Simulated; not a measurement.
Timings for C6NO5SW: PBE, MP2 and more

C6NO5SW has 14 atoms, and is taken here with a charge of −1 and with spin multiplicity 3, which need not be its ground state. A run at the MP2/def2-SVPD level (317 basis functions) finished in 89 s, on 4 threads of an Arm Neoverse V1, building on an earlier run. Every run below took under five minutes.

Neighbour distances include: W–S 2.66 Å, W–C 1.99 to 2.08 Å, C–S 1.68 Å, C–O 1.17 Å. Single points, computed with an electronic-structure code. Settings: unrestricted; no search from other starts; core potential; started from an earlier run. Each one ran with 4 threads of an Arm Neoverse V1.

Method     Basis                      Energy (hartree)  Correlation energy (hartree)  Wall time  Notes
PBE-D4     def2-SVP (218 functions)   −1123.54418       –                             11 s
r²SCAN-D4  def2-SVP (218 functions)   −1124.01116       –                             28 s
PBE0-D4    def2-SVP (218 functions)   −1123.45263       –                             24 s
MP2        def2-SVPD (317 functions)  −1121.78675       −2.43510                      89 s       17 frozen orbitals

No ratio to PBE-D4/def2-SVP is drawn for r²SCAN-D4/def2-SVP, PBE0-D4/def2-SVP or MP2/def2-SVPD, because of different settings or a start from an earlier run. The highest filled level lies above zero in at least one run, where the extra charge is then held only by the finite basis.

The MP2/def2-SVPD run was launched with:
    dft run in.yaml --threads 4 --pin off --events-out ev --progress --plain --max-ram 6963MiB

Each time is the wall time of a single run on a shared host, where other jobs can slow it. The times of the program are those of a development build of December 2026. The results hold for the settings shown, and need not be converged.
